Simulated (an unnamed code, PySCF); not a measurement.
# How long does CCSD(T) take for CH6BCl2N?

CH6BCl2N (SMILES C[B-]([NH3+])(Cl)Cl) has 11 atoms, and is taken here as neutral and with spin multiplicity 1. A run at the CCSD(T)/def2-TZVPP level (261 basis functions) needed 2.1 min in the unnamed code, on 4 threads of an Arm Neoverse V2.

Neighbour distances include: B–Cl 1.85 Å, B–N 1.63 Å, B–C 1.59 Å, N–H 1.02 Å. Single points, computed with the unnamed code. Each run used 4 threads of an Arm Neoverse V2.

| Method | Basis | Energy (hartree) | Correlation energy (hartree) | HOMO–LUMO gap (eV) | Dipole (D) | Wall time | Notes |
| --- | --- | --- | --- | --- | --- | --- | --- |
| LDA | def2-TZVPP (261 functions) | −1037.82418 | – | 5.44 | – | 1.1 s |  |
| BLYP-D4 | def2-TZVPP (261 functions) | −1041.86883 | – | 5.23 | – | 1.8 s |  |
| B97M-V | def2-TZVPP (261 functions) | −1041.69120 | – | 6.07 | – | 7.0 s |  |
| r²SCAN-D4 | def2-TZVPP (261 functions) | −1041.79411 | – | 6.49 | 5.97 | 4.0 s | also forces |
| HSE06-D4 | def2-TZVPP (261 functions) | −1041.45841 | – | 6.87 | – | 2.9 s |  |
| LC-ωPBE | def2-TZVPP (261 functions) | −1041.60253 | – | 12.50 | – | 2.2 s |  |
| PBE0-D4 | def2-TZVPP (261 functions) | −1041.48191 | – | 7.64 | – | 2.7 s |  |
| B2PLYP | def2-TZVPP (261 functions) | −1041.55337 | – | – | – | 4.5 s | 13 frozen orbitals |
| MP2 | def2-QZVPP (491 functions) | −1040.69760 | −0.97627 | – | – | 18 s | 13 frozen orbitals |
| RPA@PBE | def2-TZVPP (261 functions) | −1041.12253 | −1.48240 | – | – | 4.4 s | 13 frozen orbitals |
| CCSD(T) | def2-TZVPP (261 functions) | −1040.68730 | −0.99685 | – | – | 2.1 min | 13 frozen orbitals |

At the same numerical settings on the same kind of machine, B2PLYP/def2-TZVPP took about 3.9 times as long as LDA/def2-TZVPP, RPA@PBE/def2-TZVPP about 3.8 times and CCSD(T)/def2-TZVPP about 110 times. No ratio to LDA/def2-TZVPP is drawn for r²SCAN-D4/def2-TZVPP or MP2/def2-QZVPP, since the runs differ in settings.

Neighbour distances include: B–Cl 1.85 Å, B–N 1.63 Å, B–C 1.59 Å, N–H 1.02 Å. Single points with forces, run with PySCF 2.14.0. Each run used 1 thread of an Intel Xeon at 2.7 GHz.

| Method | Basis | Energy (hartree) | Correlation energy (hartree) | HOMO–LUMO gap (eV) | Dipole (D) | Notes |
| --- | --- | --- | --- | --- | --- | --- |
| HF | def2-SVP (108 functions) | −1039.24428 | – | 14.18 | 6.52 |  |
| PBE0 | def2-SVP (108 functions) | −1041.02368 | – | 7.91 | 6.21 |  |
| MP2 | 6-31+G* (110 functions) | −1040.23058 | −0.65355 | – | – | 13 frozen orbitals |

The CCSD(T)/def2-TZVPP run was launched with `dft run in.yaml --threads 4 --pin off --events-out ev --progress --plain --max-ram 10444MiB`.

Each time is the wall time of a single run on a host shared with other jobs, which makes it rough. The times of the unnamed code are those of a development build of December 2026. Unless noted, its times include a search for a lower state from other starts. The results hold for the settings shown, and need not be converged.
